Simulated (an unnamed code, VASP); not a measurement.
# What PBE and HSE06 cost for PbSb

The system is a crystal of composition PbSb. A run at the HSE06-D3(BJ) level (2 atoms, 6×6×6 k mesh) finished in 20 s in the unnamed code, on 4 threads of an Arm Neoverse V1. Every run below took under five minutes.

Cell: 2 atoms, space group Fm-3m, edges of 4.471 Å, angles of 60°, 31.59 Å³ per atom. Single points with forces and stress, run with the unnamed code. Settings: a 6×6×6 k mesh; no spin polarisation.

| Method | Basis | Gap (eV) | Pressure (GPa) | Wall time | Hardware | Notes |
| --- | --- | --- | --- | --- | --- | --- |
| PBE | PAW, 420 eV | none | 1.0 | 0.43 s | 4 threads, Arm Neoverse V2 |  |
| RPBE | PAW, 420 eV | none | 2.5 | 0.48 s | 4 threads, Arm Neoverse V2 |  |
| r²SCAN+rVV10 | PAW, 500 eV | none | −1.1 | 1.6 s | 4 threads, Arm Neoverse V2 |  |
| HSE06-D3(BJ) | PAW, 420 eV | none | −3.9 | 20 s | 4 threads, Arm Neoverse V1 | also DOS and populations |

No ratio to PBE is drawn for r²SCAN+rVV10 or HSE06-D3(BJ), since the runs differ in hardware or settings.

Starting cell: 2 atoms, space group Fm-3m, edges of 4.465 Å, angles of 60°, 31.47 Å³ per atom. Relaxations of cell and atoms, computed with VASP 6.6.1. Settings: plane waves to 600 eV with PAW (Pb_d, Sb); a 5×5×5 k mesh; no spin polarisation. Each run used 1 MPI rank on an AMD EPYC 9R45 (Zen 5).

| Method | Relaxed volume (Å³/atom) | Gap (eV) |
| --- | --- | --- |
| PBEsol | 30.73 | none |
| r²SCAN | 31.74 | none |

The cell relaxes to 31.74 Å³ per atom with r²SCAN, against 30.73 with PBEsol.

The HSE06-D3(BJ) run was launched with `dft run input.yaml --threads 4 --pin off --max-ram 8192MiB --backend cpu --events-out ev --progress --plain --runs-dir out`.

Each time is the wall time of a single run on a shared host, where other jobs can slow it. The times of the unnamed code are those of a development build of December 2026. Results belong to these settings; their convergence is not shown here.
